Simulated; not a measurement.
# C2H8OSeSn at 8 levels of theory: results, times and hardware

C2H8OSeSn (SMILES C[O][SnH]([CH3])[SeH]) has 13 atoms, and is taken here as neutral and with spin multiplicity 1. A run at the CCSD(T)/def2-TZVPP level (303 basis functions) took 12 s, on one NVIDIA H100 GPU and 2 threads of an AMD EPYC 7R13 (Zen 3). Every run below took under a minute.

Neighbour distances include: Sn–Se 2.53 Å, Sn–O 1.97 Å, Sn–C 2.12 Å, C–O 1.40 Å. Single points, run with an electronic-structure code. Settings: core potential. Hardware for each run: one NVIDIA H100 GPU and 2 threads of an AMD EPYC 7R13 (Zen 3).

| Method | Basis | Energy (hartree) | Correlation energy (hartree) | HOMO–LUMO gap (eV) | Dipole (D) | Wall time | Notes |
| --- | --- | --- | --- | --- | --- | --- | --- |
| PBE-D4 | def2-TZVPP (303 functions) | −2771.64758 | – | 4.43 | 1.40 | 2.8 s | also forces |
| r²SCAN-D4 | def2-TZVPP (303 functions) | −2772.18510 | – | 4.96 | 1.49 | 4.4 s | also forces |
| PBE0-D4 | def2-TZVPP (303 functions) | −2771.74900 | – | 6.49 | – | 5.0 s |  |
| ωB97M-V | def2-TZVPP (303 functions) | −2771.93782 | – | 10.48 | 1.54 | 8.0 s | also forces |
| ωB97X-V | def2-TZVPP (303 functions) | −2771.91423 | – | 10.83 | – | 6.0 s |  |
| B2PLYP | def2-TZVPP (303 functions) | −2771.48334 | – | – | – | 5.0 s | 16 frozen orbitals |
| MP2 | def2-QZVPP (582 functions) | −2770.36251 | −1.75885 | – | – | 8.0 s | 16 frozen orbitals |
| CCSD(T) | def2-TZVPP (303 functions) | −2769.82110 | −1.27488 | – | – | 12 s | 16 frozen orbitals |

No ratio to PBE-D4/def2-TZVPP is drawn for the higher levels, because of different settings or a GPU on a shared host. A busy host probably lengthened several of these runs.

The CCSD(T)/def2-TZVPP run was launched with `dft run in.yaml --threads 2 --pin off --events-out ev --progress --plain --max-ram 22528MiB --backend cuda --devices 0, --max-vram 18GiB`.

Each time is the wall time of a single run on a host shared with other jobs, which makes it rough. Other jobs may have used the GPU too. The program was a development build of December 2026, and later builds may differ in speed. Unless noted, its times include a search for a lower state from other starts. The results hold for the settings shown, and need not be converged.
